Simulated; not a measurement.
# How long does CCSD(T) take for C2H9NSi2?

C2H9NSi2 (SMILES [SiH3]C1CN[SiH2]1) has 14 atoms, and is taken here as neutral and with spin multiplicity 1. A run at the CCSD(T)/def2-TZVPP level (303 basis functions) finished in 15 min, on 4 threads of an Arm Neoverse V1.

Neighbour distances include: Si–N 1.71 Å, Si–C 1.86 to 1.89 Å, C–N 1.46 Å, C–C 1.56 Å. Single points, run with an electronic-structure code. Hardware for each run: 4 threads of an Arm Neoverse V1.

| Method | Basis | Energy (hartree) | Correlation energy (hartree) | HOMO–LUMO gap (eV) | Dipole (D) | Wall time | Notes |
| --- | --- | --- | --- | --- | --- | --- | --- |
| BLYP-D4 | def2-TZVPP (303 functions) | −715.37156 | – | 4.54 | – | 3.5 s |  |
| revPBE-D4 | def2-TZVPP (303 functions) | −715.29681 | – | 4.59 | – | 3.0 s |  |
| B97M-V | def2-TZVPP (303 functions) | −715.27369 | – | 5.10 | – | 15 s |  |
| r²SCAN-D4 | def2-TZVPP (303 functions) | −715.29449 | – | 5.16 | 1.25 | 8.0 s | also forces |
| CAM-B3LYP-D4 | def2-TZVPP (303 functions) | −715.37792 | – | 9.04 | – | 6.0 s |  |
| HSE06-D4 | def2-TZVPP (303 functions) | −715.00833 | – | 5.93 | – | 6.0 s |  |
| PBE0-D4 | def2-TZVPP (303 functions) | −715.03045 | – | 6.71 | – | 5.0 s |  |
| PBE-QIDH | def2-TZVPP (303 functions) | −714.83399 | – | – | – | 9.0 s | 13 frozen orbitals |
| MP2 | def2-QZVPP (581 functions) | −714.23737 | −0.85411 | – | – | 38 s | 13 frozen orbitals |
| RPA@PBE | def2-TZVPP (303 functions) | −714.68442 | −1.38922 | – | – | 8.0 s | 13 frozen orbitals |
| CCSD(T) | def2-TZVPP (303 functions) | −714.25082 | −0.89228 | – | – | 15 min | 13 frozen orbitals |

At the same numerical settings on the same kind of machine, PBE-QIDH/def2-TZVPP took about 2.6 times as long as BLYP-D4/def2-TZVPP, RPA@PBE/def2-TZVPP about 2.3 times and CCSD(T)/def2-TZVPP about 260 times. No ratio to BLYP-D4/def2-TZVPP is drawn for r²SCAN-D4/def2-TZVPP or MP2/def2-QZVPP, since the runs differ in settings.

The CCSD(T)/def2-TZVPP run was launched with `dft run in.yaml --threads 4 --pin off --events-out ev --progress --plain --max-ram 10444MiB`.

Each time is the wall time of a single run on a host shared with other jobs, which makes it rough. The times of the program are those of a development build of December 2026. Unless noted, its times include a search for a lower state from other starts. The results hold for the settings shown, and need not be converged.
